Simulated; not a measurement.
# InBGeH3Cl at 2 levels of theory: results, times and hardware

InBGeH3Cl has 7 atoms, and is taken here as neutral and with spin multiplicity 1. A run at the r²SCAN-D4/def2-SVP level (105 basis functions) finished in 2.4 s, on 2 threads of an Arm Neoverse V1.

Neighbour distances include: In–Cl 2.56 Å, In–B 2.79 Å, Ge–Cl 2.56 Å, B–Ge 2.09 Å. Single points, computed with an electronic-structure code. Hardware for each run: 2 threads of an Arm Neoverse V1.

| Method | Basis | Energy (hartree) | Wall time | Notes |
| --- | --- | --- | --- | --- |
| r²SCAN-D4 | def2-SVP (105 functions) | −2753.59171 | 2.4 s | no search from other starts; core potential |
| HF | STO-3G (62 functions) | −8215.28183 | 0.64 s |  |

No ratio is drawn from the two times, since the runs differ in settings.

The r²SCAN-D4/def2-SVP run was launched with `dft run input.yaml --threads 2 --pin off --max-ram 4350MiB --events-out events.jsonl --progress --plain --runs-dir runs`.

Times are wall-clock times, each measured once on a shared host, where other jobs can slow it. The times of the program are those of a development build of December 2026. Unless noted, its times include a search for a lower state from other starts. Results belong to these settings; their convergence is not shown here.
